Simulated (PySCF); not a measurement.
# C7H9F at 4 levels of theory: results, times and hardware

C7H9F (SMILES C=CC=CC(F)C=C) has 17 atoms, and is taken here as neutral and with spin multiplicity 1. An NMR calculation at the PBE0/pcSseg-1 level (181 basis functions) took 30 s in PySCF, on 1 thread of an Arm Neoverse V1. Every run below took under a minute.

Neighbour distances: C–F 1.38 Å, C–C 1.32 to 1.51 Å, C–H 1.08 to 1.10 Å. NMR calculations, run with PySCF 2.14.0 (with in-house routines). Settings: pcSseg-1 (181 functions); density fitting. Each run used 1 thread of an Arm Neoverse V1.

| Method | Mean C shielding (ppm) | Mean H shielding (ppm) | HOMO–LUMO gap (eV) | Wall time | Notes |
| --- | --- | --- | --- | --- | --- |
| KT2 | 65.4 | 25.87 | 3.85 | 34 s |  |
| LC-ωPBE | 59.0 | 25.76 | 10.49 | 31 s |  |
| PBE0 | 58.5 | 25.78 | 5.75 | 30 s | also field gradients and fields on a grid |
| mPW1PW91 | 57.7 | 25.84 | 5.75 | 15 s |  |

No ratio to KT2 is drawn for LC-ωPBE, PBE0 or mPW1PW91, since the runs differ in settings.

Times are wall-clock times, each measured once on a host shared with other jobs, which makes it rough. Results belong to these settings; their convergence is not shown here.
